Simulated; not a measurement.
# How long does HSE06 take for Al7BN8?

The system is a periodic cell of composition Al7BN8. A run at the HSE06 level (96 atoms, 1×1×1 k mesh) took 3.2 min, on 7 threads of an Arm Neoverse V2.

Cell: 96 atoms, space group P1, edges of 9.097, 10.591 and 9.789 Å, angles of 90°, 9.82 Å³ per atom. Single point with forces, populations and analysis of states, computed with an electronic-structure code. Settings: plane waves to 420 eV with PAW; a 1×1×1 k mesh; no spin polarisation. HSE06 took 3.2 min on 7 threads of an Arm Neoverse V2. Result: gap 5.63 eV, largest force 0.323 eV/Å.

Starting cell: 96 atoms, space group P1, edges of 9.135, 10.548 and 9.780 Å, angles of 90°, 9.82 Å³ per atom. Relaxation of the atoms and part of the cell, run with an electronic-structure code. Further output: populations. Settings: plane waves to 420 eV with PAW; a 1×1×1 shifted k mesh; no spin polarisation. PBEsol took 58 s on 7 threads of an Arm Neoverse V2. Result: relaxed volume 9.82 Å³/atom, gap 5.33 eV.

The HSE06 run was launched with `dft run in.yaml --threads 7 --pin off --max-ram 13300MiB --runs-dir r --events-out ev --progress --plain`.

Times are wall-clock times, each measured once on a shared host, where other jobs can slow it. The times of the program are those of a development build of December 2026. Gaps are read on the k mesh, which can miss the band edges. Results belong to these settings; their convergence is not shown here.
